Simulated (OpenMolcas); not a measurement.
N2O at 8 levels of theory: results, times and hardware

N2O (SMILES N#[N+][O-]) has 3 atoms, and is taken here as neutral and with spin multiplicity 3, which need not be its ground state. A run at the CCSD/STO-3G level (15 basis functions) finished in 3.3 s in OpenMolcas, on 1 thread of an Intel Xeon Platinum 8375C (Ice Lake). Every run below took under ten seconds.

Neighbour distances: N–O 1.17 Å, N–N 1.12 Å. Single points, run with OpenMolcas 26.06. Settings: STO-3G (15 functions). Each one ran with 1 thread of an Intel Xeon Platinum 8375C (Ice Lake).

Method  Energy (hartree)  Dipole (D)  Wall time  Notes
PBE     −181.73704        1.33        5.7 s      unrestricted
SVWN5   −180.49882        1.34        5.1 s      unrestricted
r²SCAN  −181.86803        1.31        8.1 s      unrestricted
HF      −181.07010        1.13        2.3 s      unrestricted
B3LYP   −181.90909        1.26        7.8 s      unrestricted
M06-2X  −181.91747        1.17        8.4 s      unrestricted
PBE0    −181.75865        1.26        6.0 s      unrestricted
CCSD    −181.21224        –           3.3 s      3 frozen orbitals; restricted open-shell

On like hardware and at like settings, r²SCAN took about 1.4 times as long as PBE, and PBE0 about 1.1 times. No ratio to PBE is drawn for CCSD, since the runs differ in settings.

The CCSD run was launched with:
    pymolcas calc.inp > calc.log

Each time is the wall time of a single run on a host shared with other jobs, which makes it rough. The results hold for the settings shown, and need not be converged.
